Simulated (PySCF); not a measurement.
How long does PBE0 take for C3H10AlN?

C3H10AlN (SMILES C[CH2][AlH][NH]C) has 15 atoms, and is taken here as neutral and with spin multiplicity 1. A run at the PBE0/def2-SVP level (124 basis functions) took 71 s in PySCF, on 1 thread of an Intel Xeon at 2.7 GHz. Every run below took under five minutes.

Neighbour distances include: Al–N 1.79 Å, Al–C 2.01 Å, C–N 1.46 Å, C–C 1.54 Å. Single points with forces, computed with PySCF 2.14.0. Each run used 1 thread of an Intel Xeon at 2.7 GHz.

Method  Basis                     Energy (hartree)  HOMO–LUMO gap (eV)  Dipole (D)  Wall time  Notes
HF      def2-SVP (124 functions)  −415.59336        11.25               1.05        18 s
B3LYP   6-31G* (99 functions)     −417.52496        4.47                0.97        56 s       Cartesian functions
PBE0    def2-SVP (124 functions)  −416.98406        5.07                1.04        71 s

On like hardware and at like settings, PBE0/def2-SVP took about 3.9 times as long as HF/def2-SVP. No ratio to HF/def2-SVP is drawn for B3LYP/6-31G*, since the runs differ in settings.

The PBE0/def2-SVP run was launched with:
    OMP_NUM_THREADS=1 python job.py

Times are wall-clock times, each measured once on a host shared with other jobs, which makes it rough. Results belong to these settings; their convergence is not shown here.
